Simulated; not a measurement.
# The cost of calculations on C6H7Cl

C6H7Cl (SMILES ClC1=CCCC=C1) has 14 atoms, and is taken here as neutral and with spin multiplicity 1. A run at the CCSD(T)/def2-SVP level (137 basis functions) needed 50 s, on 2 threads of an Arm Neoverse V1. Every run below took under a minute.

Neighbour distances: C–Cl 1.75 Å, C–C 1.34 to 1.53 Å, C–H 1.09 to 1.11 Å. Single points, computed with an electronic-structure code. Each one ran with 2 threads of an Arm Neoverse V1.

| Method | Basis | Energy (hartree) | Correlation energy (hartree) | Wall time | Notes |
| --- | --- | --- | --- | --- | --- |
| MP2 | def2-TZVPP (326 functions) | −692.00308 | −1.15905 | 19 s | 11 frozen orbitals |
| CCSD(T) | def2-SVP (137 functions) | −691.46929 | −1.03555 | 50 s | 11 frozen orbitals |

No ratio is drawn from the two times, since the runs differ in settings.

Another geometry was used too. Neighbour distances: C–Cl 1.73 Å, C–C 1.33 to 1.53 Å, C–H 1.08 to 1.10 Å. Single point, computed with an electronic-structure code. Settings: def2-SVP (137 functions); no search from other starts. r²SCAN-D4 took 4.2 s on 2 threads of an Arm Neoverse V1. Result: energy −692.53549 hartree, HOMO–LUMO gap 3.71 eV.

The CCSD(T)/def2-SVP run was launched with `dft run input.yaml --threads 2 --pin off --max-ram 5220MiB --events-out events.jsonl --progress --plain --runs-dir runs`.

Times are wall-clock times, each measured once on a host shared with other jobs, which makes it rough. The program was a development build of December 2026, and later builds may differ in speed. Unless noted, its times include a search for a lower state from other starts. Results belong to these settings; their convergence is not shown here.
